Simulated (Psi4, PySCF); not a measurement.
# C2H5Mg at 4 levels of theory: results, times and hardware

C2H5Mg (SMILES C[CH2][Mg]) has 8 atoms, and is taken here as neutral and with spin multiplicity 2.

Neighbour distances: Mg–C 2.14 Å, C–C 1.52 Å, C–H 1.09 to 1.10 Å. Single points, run with Psi4 1.11. Settings: def2-SVPD (101 functions); unrestricted.
- PBE: 29 s on 1 thread of an Intel Xeon 6975P-C (Granite Rapids); energy −278.88807 hartree, dipole 0.34 D
- TPSS: 73 s on 1 thread of an Intel Xeon 6975P-C (Granite Rapids); energy −279.16483 hartree, dipole 0.31 D
- ωB97X: 49 s on 1 thread of an Intel Xeon at 2.6 GHz (Ice Lake); energy −279.09323 hartree, dipole 0.37 D

No ratio to PBE is drawn for TPSS or ωB97X, since the runs differ in hardware or settings.

The geometry is the same as above. Single point, computed with PySCF 2.14.0. Settings: def2-SVP (71 functions); unrestricted. B2PLYP (3 frozen orbitals) result: energy −278.90740 hartree.

The B2PLYP/def2-SVP run was launched with `OMP_NUM_THREADS=1 python run.py`.

Each time is the wall time of a single run on a host shared with other jobs, which makes it rough. Results belong to these settings; their convergence is not shown here.
